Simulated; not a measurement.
# What PBE and PBE0 cost for Hf2H2O5

Hf2H2O5 has 9 atoms, and is taken here as neutral and with spin multiplicity 3, which need not be its ground state. A run at the PBE0-D4/def2-TZVP level (247 basis functions) took 15 s, on 4 threads of an Arm Neoverse V2.

Neighbour distances include: Hf–Hf 2.99 Å, Hf–O 1.93 to 2.01 Å, O–O 1.51 Å, Hf–H 1.88 Å. Single points, run with an electronic-structure code. Settings: def2-TZVP (247 functions); unrestricted; no search from other starts; core potential. Each run used 4 threads of an Arm Neoverse V2.
- PBE-D4 (started from an earlier run): 6.5 s; energy −473.36685 hartree
- r²SCAN-D4 (started from an earlier run): 14 s; energy −473.56665 hartree
- PBE0-D4: 15 s; energy −473.25688 hartree

No ratio to PBE-D4 is drawn for r²SCAN-D4 or PBE0-D4, because of different settings or a start from an earlier run.

The PBE0-D4 run was launched with `dft run in.yaml --threads 4 --pin off --events-out ev --progress --plain --max-ram 4787MiB`.

Each time is the wall time of a single run on a shared host, where other jobs can slow it. The times of the program are those of a development build of December 2026. The results hold for the settings shown, and need not be converged.
